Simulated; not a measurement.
# CH3FGe at 11 levels of theory: results, times and hardware

CH3FGe (SMILES [CH3][Ge][F]) has 6 atoms, and is taken here as neutral and with spin multiplicity 3, which need not be its ground state. A run at the CCSD(T)/cc-pVDZ level (70 basis functions) finished in 32 s, on 1 thread of an Arm Neoverse V2.

Neighbour distances: Ge–F 1.77 Å, Ge–C 1.98 Å, C–H 1.09 to 1.10 Å. Single points, computed with an electronic-structure code. Settings: cc-pVDZ (70 functions); unrestricted. Each one ran with 1 thread of an Arm Neoverse V2.

| Method | Energy (hartree) | Correlation energy (hartree) | Wall time | Notes |
| --- | --- | --- | --- | --- |
| BLYP | −2216.68821 | – | 6.9 s |  |
| PBE | −2216.19943 | – | 7.2 s |  |
| r²SCAN | −2216.59263 | – | 18 s |  |
| HF | −2214.35297 | – | 2.7 s |  |
| B3LYP | −2216.71198 | – | 10 s |  |
| HSE06 | −2216.25586 | – | 9.3 s |  |
| ωB97M-V | −2216.49792 | – | 74 s |  |
| B2PLYP | −2216.13421 | – | 12 s | 11 frozen orbitals |
| MP2 | −2214.76274 | −0.40978 | 2.8 s | 11 frozen orbitals |
| RPA@PBE | −2214.98706 | −0.67962 | 9.3 s | 11 frozen orbitals |
| CCSD(T) | −2214.80137 | −0.44840 | 32 s | 11 frozen orbitals |

No ratio to PBE is drawn for the higher levels, because of different settings or searches for a lower state. MP2 gives 91 % of the correlation energy of CCSD(T).

The CCSD(T) run was launched with `dft run in.yaml --threads 1 --pin off --max-ram 2610MiB --events-out events.jsonl --progress --plain --runs-dir runs`.

Each time is the wall time of a single run on a host shared with other jobs, which makes it rough. The times of the program are those of a development build of December 2026. Unless noted, its times include a search for a lower state from other starts. Results belong to these settings; their convergence is not shown here.
